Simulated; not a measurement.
# What r²SCAN and CCSD(T) cost for C3HBrFNS

C3HBrFNS (SMILES Fc1ncsc1Br) has 8 atoms, and is taken here as neutral and with spin multiplicity 1. A run at the CCSD(T)/def2-SVP level (125 basis functions) finished in 41 s, on 2 threads of an Arm Neoverse V1. Every run below took under a minute.

Neighbour distances include: C–Br 1.86 Å, C–S 1.73 to 1.74 Å, C–F 1.32 Å, C–N 1.31 to 1.35 Å. Single points, computed with an electronic-structure code. Hardware for each run: 2 threads of an Arm Neoverse V1.
- MP2 (def2-TZVPP, 259 functions; 19 frozen orbitals): 14 s; energy −3239.45599 hartree, correlation energy −1.35727 hartree
- CCSD(T) (def2-SVP, 125 functions; 19 frozen orbitals): 41 s; energy −3238.47155 hartree, correlation energy −1.14976 hartree

No ratio is drawn from the two times, since the runs differ in settings.

Another geometry was used too. Neighbour distances include: C–Br 1.87 Å, C–S 1.73 Å, C–F 1.32 Å, C–N 1.28 to 1.34 Å. Single point, run with an electronic-structure code. Settings: def2-SVP (125 functions); no search from other starts. r²SCAN-D4 took 3.9 s on 2 threads of an Arm Neoverse V1. Result: energy −3241.03269 hartree, HOMO–LUMO gap 4.19 eV.

The CCSD(T)/def2-SVP run was launched with `dft run input.yaml --threads 2 --pin off --max-ram 5220MiB --events-out events.jsonl --progress --plain --runs-dir runs`.

Each time is the wall time of a single run on a shared host, where other jobs can slow it. The times of the program are those of a development build of December 2026. Unless noted, its times include a search for a lower state from other starts. Results belong to these settings; their convergence is not shown here.
